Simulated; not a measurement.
# How long does r²SCAN take for GaPNH2F2?

GaPNH2F2 (SMILES [NH][PH][Ga]([F])[F]) has 7 atoms, and is taken here as neutral and with spin multiplicity 2. A run at the r²SCAN-D4/def2-SVP level (102 basis functions) finished in 1.2 s, on 2 threads of an AMD EPYC 9R45 (Zen 5).

Neighbour distances include: Ga–P 2.52 Å, Ga–F 1.80 to 1.81 Å, P–N 1.56 Å, P–H 1.42 Å. Single points, run with an electronic-structure code. Settings: unrestricted. Hardware for each run: 2 threads of an AMD EPYC 9R45 (Zen 5).

| Method | Basis | Energy (hartree) | Wall time | Notes |
| --- | --- | --- | --- | --- |
| r²SCAN-D4 | def2-SVP (102 functions) | −2521.18009 | 1.2 s | no search from other starts |
| HF | STO-3G (44 functions) | −2488.76339 | 4.2 s |  |

No cost ratio is given, since the runs differ in settings. ⟨S²⟩ of the unrestricted determinant reaches 1.89, against 0.75 for a pure spin state.

The r²SCAN-D4/def2-SVP run was launched with `dft run input.yaml --threads 2 --pin off --max-ram 4350MiB --events-out events.jsonl --progress --plain --runs-dir runs`.

Times are wall-clock times, each measured once on a shared host, where other jobs can slow it. The program was a development build of December 2026, and later builds may differ in speed. Unless noted, its times include a search for a lower state from other starts. Results belong to these settings; their convergence is not shown here.
